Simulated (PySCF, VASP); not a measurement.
# What G₀W₀@PBE0 cost for C3H3NO

The system is C3H3NO in a periodic box. A run at the G₀W₀@PBE0 level (8 atoms, 1×1×1 k mesh) needed 77 s in PySCF, on 2 threads of an Intel Xeon at 2.7 GHz, building on an earlier run.

Cell: 8 atoms, edges of 13.000, 13.000 and 11.000 Å, angles of 90°. Single points, computed with PySCF 2.14.0. Settings: Gaussian basis pob-tzvp-rev2 (all-electron); a 1×1×1 k mesh; no spin polarisation; integrals read from an earlier run. Each run used 2 threads of an Intel Xeon at 2.7 GHz.

| Method | Gap (eV) | Correlation energy (eV/atom) | Wall time | Notes |
| --- | --- | --- | --- | --- |
| RPA@PBE | – | −3.727 | 87 s | 5 frozen bands; time includes a second solve with a finite-size correction |
| G₀W₀@PBE0 | 11.96 | – | 77 s | 5 frozen bands |

No cost ratio is given, because of a start from an earlier run. The 11.96 eV of G₀W₀@PBE0 is a quasiparticle gap; its starting point has 7.57 eV.

Another structure of this composition, at the start: 8 atoms, edges of 11.000, 13.000 and 9.000 Å, angles of 90°. Relaxation of the atoms, run with VASP 6.6.1. Settings: plane waves to 500 eV with PAW (C, H, N, O); a 1×1×1 k mesh; no spin polarisation. PBE result: gap 4.93 eV.

A busy host probably lengthened the run of PBE.

The G₀W₀@PBE0 run was launched with `OMP_NUM_THREADS=2 python -u run.py > log`.

Times are wall-clock times, each measured once on a shared host, where other jobs can slow it. Gaps lie between the cell's highest filled and lowest empty level on the k mesh. The results hold for the settings shown, and need not be converged.
